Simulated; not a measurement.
# How long does CCSD(T) take for C2H5Cl?

C2H5Cl (SMILES [CH2-][Cl+]C) has 8 atoms, and is taken here as neutral and with spin multiplicity 1. A run at the CCSD(T)/def2-TZVP level (129 basis functions) needed 51 s, on 1 thread of an AMD EPYC (Zen 3). Every run below took under a minute.

Neighbour distances: C–Cl 1.69 to 2.03 Å, C–H 1.09 to 1.10 Å. Single points, computed with an electronic-structure code. Hardware for each run: 1 thread of an AMD EPYC (Zen 3).

| Method | Basis | Energy (hartree) | Correlation energy (hartree) | HOMO–LUMO gap (eV) | Dipole (D) | Wall time | Notes |
| --- | --- | --- | --- | --- | --- | --- | --- |
| PBE0 | def2-TZVPD (165 functions) | −539.06868 | – | 4.60 | 2.47 | 15 s | also forces |
| CCSD(T) | def2-TZVP (129 functions) | −538.63454 | −0.62260 | – | – | 51 s | 7 frozen orbitals |

No ratio is drawn from the two times, since the runs differ in settings.

Another geometry was used too. Neighbour distances: C–Cl 1.65 to 1.97 Å, C–H 1.08 Å. Single point, computed with an electronic-structure code. Settings: def2-SVP (71 functions); no search from other starts. r²SCAN-D4 took 3.9 s on 1 thread of an AMD EPYC (Zen 3). Result: energy −538.98315 hartree.

A busy host probably lengthened the run of r²SCAN-D4.

The CCSD(T)/def2-TZVP run was launched with `dft run input.yaml --threads 1 --pin off --max-ram 2610MiB --events-out events.jsonl --progress --plain --runs-dir runs`.

Each time is the wall time of a single run on a shared host, where other jobs can slow it. The times of the program are those of a development build of December 2026. Unless noted, its times include a search for a lower state from other starts. Results belong to these settings; their convergence is not shown here.
